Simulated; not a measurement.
# Timings for BSi2H3F: PBE0, CCSD(T) and more

BSi2H3F has 7 atoms, and is taken here as neutral and with spin multiplicity 2. A run at the CCSD(T)/def2-SVP level (79 basis functions) finished in 7.5 s, on 1 thread of an Intel Xeon 6975P-C (Granite Rapids). Every run below took under ten seconds.

Neighbour distances include: Si–Si 2.32 Å, Si–F 1.63 Å, B–Si 1.92 to 2.04 Å, Si–H 1.49 to 1.73 Å. Single points, run with an electronic-structure code. Settings: unrestricted. Each run used 1 thread of an Intel Xeon 6975P-C (Granite Rapids).
- PBE0 (def2-TZVPD, 190 functions; also forces): 8.1 s; energy −705.14453 hartree, dipole 1.31 D
- MP2 (def2-TZVPP, 188 functions; 12 frozen orbitals): 7.2 s; energy −704.33471 hartree, correlation energy −0.57700 hartree
- CCSD(T) (def2-SVP, 79 functions; 12 frozen orbitals): 7.5 s; energy −703.90086 hartree, correlation energy −0.50979 hartree

No ratio to PBE0/def2-TZVPD is drawn for MP2/def2-TZVPP or CCSD(T)/def2-SVP, since the runs differ in settings.

The CCSD(T)/def2-SVP run was launched with `dft run input.yaml --threads 1 --pin off --max-ram 2610MiB --events-out events.jsonl --progress --plain --runs-dir runs`.

Each time is the wall time of a single run on a host shared with other jobs, which makes it rough. The times of the program are those of a development build of December 2026. Unless noted, its times include a search for a lower state from other starts. The results hold for the settings shown, and need not be converged.
